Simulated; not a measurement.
# C2H8O2Ti: results and run times by method

C2H8O2Ti has 13 atoms, and is taken here as neutral and with spin multiplicity 1. A run at the CCSD(T)/def2-SVP level (127 basis functions) finished in 39 s, on 2 threads of an Arm Neoverse V1. Every run below took under a minute.

Neighbour distances include: Ti–O 1.74 to 1.76 Å, Ti–C 2.06 Å, C–O 1.38 Å, Ti–H 1.71 Å. Single points, run with an electronic-structure code. Each one ran with 2 threads of an Arm Neoverse V1.
- MP2 (def2-TZVPP, 300 functions; 9 frozen orbitals): 12 s; energy −1079.96261 hartree, correlation energy −1.27687 hartree
- CCSD(T) (def2-SVP, 127 functions; 9 frozen orbitals): 39 s; energy −1079.35034 hartree, correlation energy −1.06335 hartree

No cost ratio is given, since the runs differ in settings.

Another geometry was used too. Neighbour distances include: Ti–O 1.70 to 1.71 Å, Ti–C 2.10 Å, C–O 1.38 Å, Ti–H 1.62 Å. Single point, computed with an electronic-structure code. Settings: def2-SVP (127 functions); no search from other starts. r²SCAN-D4 took 3.6 s on 2 threads of an Arm Neoverse V1. Result: energy −1080.57732 hartree, HOMO–LUMO gap 4.04 eV.

The CCSD(T)/def2-SVP run was launched with `dft run input.yaml --threads 2 --pin off --max-ram 6090MiB --events-out events.jsonl --progress --plain --runs-dir runs`.

Times are wall-clock times, each measured once on a shared host, where other jobs can slow it. The times of the program are those of a development build of December 2026. Unless noted, its times include a search for a lower state from other starts. The results hold for the settings shown, and need not be converged.
